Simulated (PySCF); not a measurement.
How long does PBE0 take for C5H5F3O?

C5H5F3O (SMILES O=C1CCC1C(F)(F)F) has 14 atoms, and is taken here as neutral and with spin multiplicity 1. An NMR calculation at the PBE0/MINI level (50 basis functions) took 4.2 s in PySCF, on 1 thread of an Intel Xeon Platinum 8488C (Sapphire Rapids). Every run below took under a minute.

Neighbour distances: C–F 1.34 to 1.35 Å, C–O 1.19 Å, C–C 1.51 to 1.54 Å, C–H 1.09 Å. NMR calculations, run with PySCF 2.14.0 (with in-house routines). Settings: density fitting. Hardware for each run: 1 thread of an Intel Xeon Platinum 8488C (Sapphire Rapids).

Method  Basis                     Mean C shielding (ppm)  Mean H shielding (ppm)  HOMO–LUMO gap (eV)  Wall time
revPBE  pcSseg-1 (178 functions)  89.1                    28.84                   3.89                33 s
PBE0    MINI (50 functions)       157.1                   27.01                   6.65                4.2 s

No ratio is drawn from the two times, since the runs differ in settings.

Times are wall-clock times, each measured once on a shared host, where other jobs can slow it. The results hold for the settings shown, and need not be converged.
